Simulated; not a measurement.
# How long does r²SCAN take for CdAs?

The system is a crystal of composition CdAs. A relaxation of cell and atoms at the r²SCAN level (16 atoms, 6×6×6 k mesh) finished in 30 min, on 1 thread of an Arm Neoverse V2.

Starting cell: 16 atoms, space group Pbca, edges of 6.034, 7.873 and 8.093 Å, angles of 90°, 24.03 Å³ per atom. Relaxations of cell and atoms, computed with an electronic-structure code. Settings: a 6×6×6 k mesh; no spin polarisation.

| Method | Basis | Relaxed volume (Å³/atom) | Gap (eV) | Wall time | Hardware |
| --- | --- | --- | --- | --- | --- |
| PBE | PAW, 420 eV | 24.75 | 0.17 | 18 min | 1 thread, Intel Xeon Platinum 8375C (Ice Lake) |
| r²SCAN | PAW, 500 eV | 23.95 | 0.53 | 30 min | 1 thread, Arm Neoverse V2 |

No cost ratio is given, since the runs differ in hardware and settings.

The r²SCAN run was launched with `dft run input.yaml --threads 1 --pin off --max-ram 3072MiB --backend cpu --events-out ev --progress --plain --runs-dir out`.

Times are wall-clock times, each measured once on a host shared with other jobs, which makes it rough. The program was a development build of December 2026, and later builds may differ in speed. Gaps are read on the k mesh, which can miss the band edges. Results belong to these settings; their convergence is not shown here.
